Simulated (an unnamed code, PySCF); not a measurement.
# The cost of calculations on C2H7PSi

C2H7PSi (SMILES P[SiH]1CC1) has 11 atoms, and is taken here as neutral and with spin multiplicity 1. A run at the CCSD(T)/def2-TZVPP level (244 basis functions) took 8.2 min in the unnamed code, on 2 threads of an Arm Neoverse V1.

Neighbour distances include: Si–P 2.23 Å, Si–C 1.85 Å, C–C 1.54 Å, P–H 1.42 Å. Single points, run with the unnamed code. Hardware for each run: 2 threads of an Arm Neoverse V1.

| Method | Basis | Energy (hartree) | Correlation energy (hartree) | HOMO–LUMO gap (eV) | Dipole (D) | Wall time | Notes |
| --- | --- | --- | --- | --- | --- | --- | --- |
| BLYP-D4 | def2-TZVPP (244 functions) | −711.24643 | – | 5.03 | – | 3.3 s |  |
| revPBE-D4 | def2-TZVPP (244 functions) | −711.16586 | – | 5.07 | – | 3.2 s |  |
| B97M-V | def2-TZVPP (244 functions) | −711.13130 | – | 5.42 | – | 16 s |  |
| r²SCAN-D4 | def2-TZVPP (244 functions) | −711.18581 | – | 5.49 | 0.54 | 8.0 s | also forces |
| HSE06-D4 | def2-TZVPP (244 functions) | −710.92489 | – | 6.23 | – | 4.9 s |  |
| PBE0-D4 | def2-TZVPP (244 functions) | −710.94424 | – | 7.00 | – | 4.8 s |  |
| r²SCAN0-D4 | def2-TZVPP (244 functions) | −711.17126 | – | 7.27 | – | 8.0 s |  |
| PBE-QIDH | def2-TZVPP (244 functions) | −710.75130 | – | – | – | 8.5 s | 12 frozen orbitals |
| MP2 | def2-QZVPP (464 functions) | −710.18009 | −0.66604 | – | – | 33 s | 12 frozen orbitals |
| RPA@PBE | def2-TZVPP (244 functions) | −710.53935 | −1.09619 | – | – | 8.5 s | 12 frozen orbitals |
| CCSD(T) | def2-TZVPP (244 functions) | −710.19877 | −0.70704 | – | – | 8.2 min | 12 frozen orbitals |

At the same numerical settings on the same kind of machine, PBE-QIDH/def2-TZVPP took about 2.6 times as long as BLYP-D4/def2-TZVPP, RPA@PBE/def2-TZVPP about 2.6 times and CCSD(T)/def2-TZVPP about 150 times. No ratio to BLYP-D4/def2-TZVPP is drawn for r²SCAN-D4/def2-TZVPP or MP2/def2-QZVPP, since the runs differ in settings.

Another geometry was used too. Neighbour distances include: Si–P 2.24 Å, Si–C 1.87 Å, C–C 1.53 Å, P–H 1.43 Å. NMR calculations, computed with PySCF 2.14.0 (with in-house routines). Settings: pcSseg-2 (256 functions); density fitting. Each run used 1 thread of an Arm Neoverse V1.

| Method | Mean C shielding (ppm) | Mean H shielding (ppm) | HOMO–LUMO gap (eV) |
| --- | --- | --- | --- |
| PBE | 182.9 | 29.64 | 4.95 |
| PBE0 | 189.0 | 29.79 | 6.86 |

The CCSD(T)/def2-TZVPP run was launched with `dft run in.yaml --threads 2 --pin off --events-out ev --progress --plain --max-ram 4352MiB`.

Each time is the wall time of a single run on a shared host, where other jobs can slow it. The times of the unnamed code are those of a development build of December 2026. Unless noted, its times include a search for a lower state from other starts. Results belong to these settings; their convergence is not shown here.
